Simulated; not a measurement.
# C2H3AuBrN: results and run times by method

C2H3AuBrN has 8 atoms, and is taken here with a charge of −1 and with spin multiplicity 2. A run at the PBE0-D4/def2-TZVPD level (238 basis functions) took 50 s, on 4 threads of an Arm Neoverse V2, building on an earlier run. Every run below took under five minutes.

Neighbour distances include: Au–Br 2.38 Å, Au–N 1.98 Å, C–N 1.17 Å, C–C 1.45 Å. Single points, run with an electronic-structure code. Settings: def2-TZVPD (238 functions); unrestricted; no search from other starts; core potential; started from an earlier run. Each run used 4 threads of an Arm Neoverse V2.
- PBE-D4: 37 s; energy −2842.27176 hartree
- r²SCAN-D4: 81 s; energy −2842.73902 hartree
- PBE0-D4: 50 s; energy −2842.31226 hartree

No ratio to PBE-D4 is drawn for r²SCAN-D4 or PBE0-D4, because of a start from an earlier run. The highest filled level lies above zero in at least one run, where the extra charge is then held only by the finite basis.

The PBE0-D4 run was launched with `dft run in.yaml --threads 4 --pin off --events-out ev --progress --plain --max-ram 3916MiB`.

Times are wall-clock times, each measured once on a host shared with other jobs, which makes it rough. The program was a development build of December 2026, and later builds may differ in speed. Results belong to these settings; their convergence is not shown here.
